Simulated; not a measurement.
# How long does r²SCAN take for C5H4BrN?

C5H4BrN (SMILES N#CC#CCCBr) has 11 atoms, and is taken here as neutral and with spin multiplicity 1. A run at the r²SCAN-D4/def2-SVP level (136 basis functions) needed 2.4 s, on 2 threads of an Intel Xeon at 2.7 GHz. Every run below took under ten seconds.

Neighbour distances: C–Br 1.96 Å, C–N 1.15 Å, C–C 1.21 to 1.53 Å, C–H 1.09 to 1.10 Å. Single points, computed with an electronic-structure code. Each run used 2 threads of an Intel Xeon at 2.7 GHz.

| Method | Basis | Energy (hartree) | Wall time | Notes |
| --- | --- | --- | --- | --- |
| r²SCAN-D4 | def2-SVP (136 functions) | −2821.11177 | 2.4 s | no search from other starts |
| HF | STO-3G (52 functions) | −2787.66384 | 0.45 s |  |

No cost ratio is given, since the runs differ in settings.

The r²SCAN-D4/def2-SVP run was launched with `dft run input.yaml --threads 2 --pin off --max-ram 5220MiB --events-out events.jsonl --progress --plain --runs-dir runs`.

Times are wall-clock times, each measured once on a host shared with other jobs, which makes it rough. The times of the program are those of a development build of December 2026. Unless noted, its times include a search for a lower state from other starts. Results belong to these settings; their convergence is not shown here.
